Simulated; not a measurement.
# How long does HSE06 take for YP?

The system is a crystal of composition YP. A run at the HSE06 level (2 atoms, 4×4×4 k mesh) finished in 4.3 s, on 4 threads of an Arm Neoverse V1. Every run below took under ten seconds.

Cell: 2 atoms, space group Fm-3m, edges of 4.019 Å, angles of 60°, 22.95 Å³ per atom. Single points, run with an electronic-structure code. Settings: no spin polarisation.

| Method | Basis | k mesh | Gap (eV) | Pressure (GPa) | Wall time | Hardware | Notes |
| --- | --- | --- | --- | --- | --- | --- | --- |
| PBE | PAW, 420 eV | 6×6×6 | none | −0.5 | 0.41 s | 4 threads, Arm Neoverse V1 | also forces, stress and fields on a grid |
| r²SCAN | PAW, 500 eV | 6×6×6 | none | – | 2.2 s | 4 threads, Arm Neoverse V2 | also bands on a path, fields on a grid and Wannier functions |
| HSE06 | PAW, 420 eV | 4×4×4 | none | −1.1 | 4.3 s | 4 threads, Arm Neoverse V1 | also forces and stress |

No ratio to PBE is drawn for r²SCAN or HSE06, since the runs differ in hardware or settings.

The HSE06 run was launched with `dft run input.yaml --threads 4 --pin off --max-ram 3686MiB --backend cpu --events-out ev --progress --plain --runs-dir out`.

Times are wall-clock times, each measured once on a shared host, where other jobs can slow it. The program was a development build of December 2026, and later builds may differ in speed. The 4×4×4 mesh is coarse, and a denser one would cost more. The results hold for the settings shown, and need not be converged.
